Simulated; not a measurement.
# The cost of calculations on Ge24H32

Ge24H32 has 56 atoms, and is taken here as neutral and with spin multiplicity 1. A run at the PBE0-D4/def2-TZVP level (1344 basis functions) finished in 21 s, on one NVIDIA H100 GPU and 11 threads of an AMD EPYC 7R13 (Zen 3), building on an earlier run. Every run below took under a minute.

Neighbour distances: Ge–Ge 2.43 to 2.44 Å, Ge–H 1.54 to 1.55 Å. Single points, computed with an electronic-structure code. Settings: no search from other starts; density fitting. Each one ran with one NVIDIA H100 GPU and 11 threads of an AMD EPYC 7R13 (Zen 3).
- PBE-D4 (def2-TZVP, 1344 functions; started from an earlier run): 8.5 s; energy −49860.46902 hartree, HOMO–LUMO gap 3.94 eV
- r²SCAN-D4 (def2-SVP, 928 functions; started from an earlier run): 6.0 s; energy −49861.63033 hartree, HOMO–LUMO gap 4.35 eV
- HF (STO-3G, 464 functions): 3.7 s; energy −49262.15071 hartree, HOMO–LUMO gap 14.61 eV
- PBE0-D4 (def2-TZVP, 1344 functions; started from an earlier run): 21 s; energy −49861.80517 hartree, HOMO–LUMO gap 5.49 eV

No ratio to PBE-D4/def2-TZVP is drawn for r²SCAN-D4/def2-SVP or PBE0-D4/def2-TZVP, because of different settings or a start from an earlier run.

The PBE0-D4/def2-TZVP run was launched with `dft run in.yaml --threads 11 --pin off --events-out ev --progress --plain --max-ram 110592MiB --backend cuda --devices 0, --max-vram 75GiB`.

Times are wall-clock times, each measured once on a shared host, where other jobs can slow it. The program was a development build of December 2026, and later builds may differ in speed. Results belong to these settings; their convergence is not shown here.
